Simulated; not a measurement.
C5H10Si2: results and run times by method

C5H10Si2 (SMILES C=CC#C[SiH2][SiH2]C) has 17 atoms, and is taken here as neutral and with spin multiplicity 1. A run at the r²SCAN-D4/def2-SVP level (156 basis functions) needed 2.5 s, on 4 threads of an Arm Neoverse V2. Every run below took under ten seconds.

Neighbour distances include: Si–Si 2.31 Å, Si–C 1.85 to 1.90 Å, C–C 1.21 to 1.41 Å, Si–H 1.47 Å. Single points, run with an electronic-structure code. Each one ran with 4 threads of an Arm Neoverse V2.

Method     Basis                     Energy (hartree)  Wall time  Notes
r²SCAN-D4  def2-SVP (156 functions)  −774.95750        2.5 s      no search from other starts
HF         STO-3G (53 functions)     −763.98579        0.20 s

No ratio is drawn from the two times, since the runs differ in settings.

The r²SCAN-D4/def2-SVP run was launched with:
    dft run input.yaml --threads 4 --pin off --max-ram 7830MiB --events-out events.jsonl --progress --plain --runs-dir runs

Times are wall-clock times, each measured once on a host shared with other jobs, which makes it rough. The program was a development build of December 2026, and later builds may differ in speed. Unless noted, its times include a search for a lower state from other starts. The results hold for the settings shown, and need not be converged.
